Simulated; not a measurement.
# Cd2F2 at 5 levels of theory: results, times and hardware

Cd2F2 has 4 atoms, and is taken here with a charge of +1 and with spin multiplicity 2. A run at the PBE0-D4/def2-TZVP level (142 basis functions) took 3.6 s, on 4 threads of an Arm Neoverse V1, building on an earlier run. Every run below took under ten seconds.

Neighbour distances: Cd–Cd 3.29 Å, Cd–F 2.13 Å. Single points, run with an electronic-structure code. Settings: def2-TZVP (142 functions); unrestricted; no search from other starts; core potential; started from an earlier run. Hardware for each run: 4 threads of an Arm Neoverse V1.
- PBE-D4 (also forces): 2.6 s; energy −534.88572 hartree
- B97M-V: 8.5 s; energy −534.98886 hartree
- r²SCAN-D4: 4.6 s; energy −535.09863 hartree
- BHLYP-D4: 3.0 s; energy −534.81397 hartree
- PBE0-D4: 3.6 s; energy −534.85797 hartree

No ratio to PBE-D4 is drawn for the higher levels, since the runs differ in settings.

The PBE0-D4 run was launched with `dft run in.yaml --threads 4 --pin off --events-out ev --progress --plain --max-ram 3916MiB`.

Each time is the wall time of a single run on a host shared with other jobs, which makes it rough. The times of the program are those of a development build of December 2026. Results belong to these settings; their convergence is not shown here.
